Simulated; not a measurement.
# CH7GaO2Si: results and run times by method

CH7GaO2Si has 12 atoms, and is taken here as neutral and with spin multiplicity 1. A run at the RPA@PBE/def2-TZVPP level (281 basis functions) needed 7.5 s, on 4 threads of an Arm Neoverse V1. Every run below took under five minutes.

Neighbour distances include: Ga–Si 2.73 Å, Ga–O 1.87 to 2.30 Å, Ga–C 1.95 Å, Si–O 1.60 to 1.70 Å. Single points, computed with an electronic-structure code. Each one ran with 4 threads of an Arm Neoverse V1.

| Method | Basis | Energy (hartree) | Correlation energy (hartree) | HOMO–LUMO gap (eV) | Dipole (D) | Wall time | Notes |
| --- | --- | --- | --- | --- | --- | --- | --- |
| LDA | def2-TZVPP (281 functions) | −2401.66295 | – | 4.92 | – | 1.7 s |  |
| revPBE-D4 | def2-TZVPP (281 functions) | −2407.08514 | – | 5.15 | – | 2.8 s |  |
| B97M-V | def2-TZVPP (281 functions) | −2406.84762 | – | 5.65 | – | 12 s |  |
| r²SCAN-D4 | def2-TZVPP (281 functions) | −2407.20267 | – | 5.80 | 2.33 | 7.0 s | also forces |
| HF | aug-cc-pVTZ (408 functions) | −2404.11260 | – | – | 2.50 | 79 s | also forces |
| HSE06-D4 | def2-TZVPP (281 functions) | −2406.73333 | – | 6.49 | – | 5.5 s |  |
| PBE0-D4 | def2-TZVPP (281 functions) | −2406.75058 | – | 7.26 | – | 4.4 s |  |
| ωB97X-V | def2-TZVPP (281 functions) | −2407.05047 | – | 11.56 | – | 12 s |  |
| PBE-QIDH | def2-TZVPP (281 functions) | −2406.30464 | – | – | – | 8.0 s | 17 frozen orbitals |
| MP2 | def2-TZVPP (281 functions) | −2405.09553 | −1.01373 | – | – | 5.5 s | 17 frozen orbitals |
| RPA@PBE | def2-TZVPP (281 functions) | −2405.62365 | −1.62533 | – | – | 7.5 s | 17 frozen orbitals |
| CCSD(T) | def2-SVP (127 functions) | −2404.37234 | −0.88857 | – | – | 14 s | 17 frozen orbitals |

On like hardware and at like settings, PBE-QIDH/def2-TZVPP took about 4.7 times as long as LDA/def2-TZVPP, MP2/def2-TZVPP about 3.2 times and RPA@PBE/def2-TZVPP about 4.4 times. No ratio to LDA/def2-TZVPP is drawn for r²SCAN-D4/def2-TZVPP or CCSD(T)/def2-SVP, since the runs differ in settings.

The RPA@PBE/def2-TZVPP run was launched with `dft run in.yaml --threads 4 --pin off --events-out ev --progress --plain --max-ram 10444MiB`.

Each time is the wall time of a single run on a shared host, where other jobs can slow it. The times of the program are those of a development build of December 2026. Unless noted, its times include a search for a lower state from other starts. The results hold for the settings shown, and need not be converged.
